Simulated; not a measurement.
# The cost of calculations on SiN3H6Br

SiN3H6Br (SMILES N[Si](N)(N)Br) has 11 atoms, and is taken here as neutral and with spin multiplicity 3, which need not be its ground state. A run at the PBE0/def2-SVPD level (173 basis functions) took 41 s, on 2 threads of an Arm Neoverse V2. Every run below took under a minute.

Neighbour distances: Si–Br 2.26 Å, Si–N 1.71 to 1.72 Å, N–H 1.01 Å. Single point, computed with an electronic-structure code. Settings: def2-SVPD (173 functions); unrestricted. PBE0 took 41 s on 2 threads of an Arm Neoverse V2. Result: energy −3030.33611 hartree.

Another geometry was used too. Neighbour distances: Si–Br 2.24 Å, Si–N 1.71 to 1.72 Å, N–H 1.00 to 1.01 Å. Single point, run with an electronic-structure code. Settings: def2-SVP (122 functions); unrestricted; no search from other starts. r²SCAN-D4 took 9.3 s on 2 threads of an Arm Neoverse V2. Result: energy −3030.77596 hartree.

The PBE0/def2-SVPD run was launched with `dft run input.yaml --threads 2 --pin off --max-ram 5220MiB --events-out events.jsonl --progress --plain --runs-dir runs`.

Times are wall-clock times, each measured once on a host shared with other jobs, which makes it rough. The program was a development build of December 2026, and later builds may differ in speed. Unless noted, its times include a search for a lower state from other starts. Results belong to these settings; their convergence is not shown here.
